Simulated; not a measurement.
# How long does r²SCAN take for C5H7BO?

C5H7BO (SMILES CC1=CBC(O)=C1) has 14 atoms, and is taken here as neutral and with spin multiplicity 1. A run at the r²SCAN-D4/def2-SVP level (133 basis functions) needed 1.9 s, on 2 threads of an Intel Xeon 6975P-C (Granite Rapids). Every run below took under ten seconds.

Neighbour distances include: C–O 1.36 Å, C–C 1.34 to 1.48 Å, B–C 1.53 to 1.60 Å, O–H 0.96 Å. Single points, computed with an electronic-structure code. Hardware for each run: 2 threads of an Intel Xeon 6975P-C (Granite Rapids).

| Method | Basis | Energy (hartree) | HOMO–LUMO gap (eV) | Wall time | Notes |
| --- | --- | --- | --- | --- | --- |
| r²SCAN-D4 | def2-SVP (133 functions) | −294.36842 | 1.48 | 1.9 s | no search from other starts |
| HF | STO-3G (42 functions) | −289.24469 | – | 0.24 s |  |

No ratio is drawn from the two times, since the runs differ in settings.

The r²SCAN-D4/def2-SVP run was launched with `dft run input.yaml --threads 2 --pin off --max-ram 5220MiB --events-out events.jsonl --progress --plain --runs-dir runs`.

Times are wall-clock times, each measured once on a host shared with other jobs, which makes it rough. The times of the program are those of a development build of December 2026. Unless noted, its times include a search for a lower state from other starts. The results hold for the settings shown, and need not be converged.
